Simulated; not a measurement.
# CH5AlGeSi at 3 levels of theory: results, times and hardware

CH5AlGeSi has 9 atoms, and is taken here as neutral and with spin multiplicity 1. A run at the CCSD(T)/def2-SVP level (107 basis functions) finished in 14 s, on 2 threads of an Intel Xeon at 2.5 GHz (Skylake/Cascade Lake).

Neighbour distances include: Ge–Si 2.79 Å, Al–Ge 2.53 Å, Ge–C 2.07 Å, Al–Si 2.38 Å. Single points, run with an electronic-structure code. Each one ran with 2 threads of an Intel Xeon at 2.5 GHz (Skylake/Cascade Lake).

| Method | Basis | Energy (hartree) | Correlation energy (hartree) | HOMO–LUMO gap (eV) | Dipole (D) | Wall time | Notes |
| --- | --- | --- | --- | --- | --- | --- | --- |
| PBE0 | def2-TZVPD (222 functions) | −2649.48887 | – | 4.14 | 0.27 | 17 s | also forces |
| MP2 | def2-TZVPP (233 functions) | −2647.59226 | −0.62702 | – | – | 17 s | 20 frozen orbitals |
| CCSD(T) | def2-SVP (107 functions) | −2647.06346 | −0.59341 | – | – | 14 s | 20 frozen orbitals |

No ratio to PBE0/def2-TZVPD is drawn for MP2/def2-TZVPP or CCSD(T)/def2-SVP, since the runs differ in settings.

The CCSD(T)/def2-SVP run was launched with `dft run input.yaml --threads 2 --pin off --max-ram 4350MiB --events-out events.jsonl --progress --plain --runs-dir runs`.

Each time is the wall time of a single run on a shared host, where other jobs can slow it. The program was a development build of December 2026, and later builds may differ in speed. Unless noted, its times include a search for a lower state from other starts. The results hold for the settings shown, and need not be converged.
